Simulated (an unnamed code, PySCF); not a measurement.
# C5H10N2 at 4 levels of theory: results, times and hardware

C5H10N2 (SMILES N#CCCCCN) has 17 atoms, and is taken here as neutral and with spin multiplicity 1. A run at the CCSD(T)/def2-SVP level (148 basis functions) needed 28 s in the unnamed code, on 4 threads of an Arm Neoverse V2.

Neighbour distances: C–N 1.16 to 1.46 Å, C–C 1.46 to 1.54 Å, N–H 1.02 Å, C–H 1.10 to 1.11 Å. Single points, run with the unnamed code. Each run used 4 threads of an Arm Neoverse V2.
- MP2 (def2-TZVPP, 357 functions; 7 frozen orbitals): 7.8 s; energy −305.41584 hartree, correlation energy −1.24853 hartree
- CCSD(T) (def2-SVP, 148 functions; 7 frozen orbitals): 28 s; energy −304.94998 hartree, correlation energy −1.12419 hartree

No cost ratio is given, since the runs differ in settings.

Another geometry was used too. Neighbour distances: C–N 1.14 to 1.45 Å, C–C 1.44 to 1.54 Å, N–H 1.01 Å, C–H 1.09 Å. TDDFT calculation with polarisability, computed with PySCF 2.14.0 (with in-house routines). Settings: def2-SVPD (220 functions); density fitting; PBE0 (6 singlets and 2 triplets). Result: lowest singlet excitation 6.23 eV, HOMO–LUMO gap 7.28 eV.

Another geometry was used too. Neighbour distances: C–N 1.14 to 1.46 Å, C–C 1.44 to 1.53 Å, N–H 1.01 to 1.02 Å, C–H 1.09 to 1.10 Å. Single point, run with the unnamed code. Settings: def2-SVP (148 functions); no search from other starts. r²SCAN-D4 took 1.7 s on 4 threads of an Arm Neoverse V2. Result: energy −305.62421 hartree.

The CCSD(T)/def2-SVP run was launched with `dft run input.yaml --threads 4 --pin off --max-ram 7830MiB --events-out events.jsonl --progress --plain --runs-dir runs`.

Each time is the wall time of a single run on a shared host, where other jobs can slow it. The times of the unnamed code are those of a development build of December 2026. Unless noted, its times include a search for a lower state from other starts. Results belong to these settings; their convergence is not shown here.
